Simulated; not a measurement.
# CH4BCaF: results and run times by method

CH4BCaF has 8 atoms, and is taken here as neutral and with spin multiplicity 1. A run at the CCSD(T)/def2-TZVP level (153 basis functions) needed 28 s, on 2 threads of an Arm Neoverse V2.

Neighbour distances include: Ca–F 2.28 Å, Ca–C 2.56 Å, Ca–B 2.70 Å, B–F 1.48 Å. Single points, run with an electronic-structure code. Hardware for each run: 2 threads of an Arm Neoverse V2.
- PBE0 (def2-TZVPD, 186 functions; also forces): 4.5 s; energy −842.54029 hartree, HOMO–LUMO gap 4.77 eV, dipole 2.15 D
- CCSD(T) (def2-TZVP, 153 functions; 8 frozen orbitals): 28 s; energy −841.98906 hartree, correlation energy −0.80215 hartree

No ratio is drawn from the two times, since the runs differ in settings.

Another geometry was used too. Neighbour distances include: Ca–F 2.07 Å, Ca–C 2.42 Å, Ca–B 2.34 Å, B–F 1.47 Å. Single point, computed with an electronic-structure code. Settings: def2-SVP (86 functions); no search from other starts. r²SCAN-D4 took 1.4 s on 2 threads of an Arm Neoverse V2. Result: energy −842.47181 hartree.

The CCSD(T)/def2-TZVP run was launched with `dft run input.yaml --threads 2 --pin off --max-ram 4350MiB --events-out events.jsonl --progress --plain --runs-dir runs`.

Times are wall-clock times, each measured once on a host shared with other jobs, which makes it rough. The times of the program are those of a development build of December 2026. Unless noted, its times include a search for a lower state from other starts. Results belong to these settings; their convergence is not shown here.
